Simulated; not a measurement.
# CH3FGaNO: results and run times by method

CH3FGaNO has 8 atoms, and is taken here as neutral and with spin multiplicity 1. A run at the CCSD(T)/def2-TZVPP level (214 basis functions) needed 89 s, on 4 threads of an AMD EPYC 7B13 (Zen 3). Every run below took under five minutes.

Neighbour distances include: Ga–F 1.73 Å, Ga–O 1.82 Å, Ga–N 1.83 Å, Ga–C 2.31 Å. Single points, run with an electronic-structure code. Each one ran with 4 threads of an AMD EPYC 7B13 (Zen 3).

| Method | Basis | Energy (hartree) | Correlation energy (hartree) | HOMO–LUMO gap (eV) | Dipole (D) | Wall time | Notes |
| --- | --- | --- | --- | --- | --- | --- | --- |
| LDA | def2-TZVPP (214 functions) | −2189.75157 | – | 3.53 | – | 1.0 s |  |
| revPBE-D4 | def2-TZVPP (214 functions) | −2194.53281 | – | 3.68 | – | 1.4 s |  |
| B97M-V | def2-TZVPP (214 functions) | −2194.30272 | – | 4.03 | – | 5.5 s |  |
| r²SCAN-D4 | def2-TZVPP (214 functions) | −2194.60530 | – | 4.16 | 2.32 | 2.9 s | also forces |
| HSE06-D4 | def2-TZVPP (214 functions) | −2194.19701 | – | 5.12 | – | 2.4 s |  |
| LC-ωPBE | def2-TZVPP (214 functions) | −2194.33410 | – | 10.96 | – | 1.9 s |  |
| PBE0-D4 | def2-TZVPP (214 functions) | −2194.20954 | – | 5.90 | – | 2.3 s |  |
| PBE-QIDH | def2-TZVPP (214 functions) | −2193.83553 | – | – | – | 3.9 s | 13 frozen orbitals |
| MP2 | def2-QZVPP (407 functions) | −2193.21864 | −1.39926 | – | – | 13 s | 13 frozen orbitals |
| RPA@PBE | def2-TZVPP (214 functions) | −2193.32684 | −1.64483 | – | – | 3.6 s | 13 frozen orbitals |
| CCSD(T) | def2-TZVPP (214 functions) | −2192.89405 | −1.12788 | – | – | 89 s | 13 frozen orbitals |

With matching settings and hardware, PBE-QIDH/def2-TZVPP took about 3.9 times as long as LDA/def2-TZVPP, RPA@PBE/def2-TZVPP about 3.6 times and CCSD(T)/def2-TZVPP about 89 times. No ratio to LDA/def2-TZVPP is drawn for r²SCAN-D4/def2-TZVPP or MP2/def2-QZVPP, since the runs differ in settings.

The CCSD(T)/def2-TZVPP run was launched with `dft run in.yaml --threads 4 --pin off --events-out ev --progress --plain --max-ram 10444MiB`.

Times are wall-clock times, each measured once on a shared host, where other jobs can slow it. The program was a development build of December 2026, and later builds may differ in speed. Unless noted, its times include a search for a lower state from other starts. The results hold for the settings shown, and need not be converged.
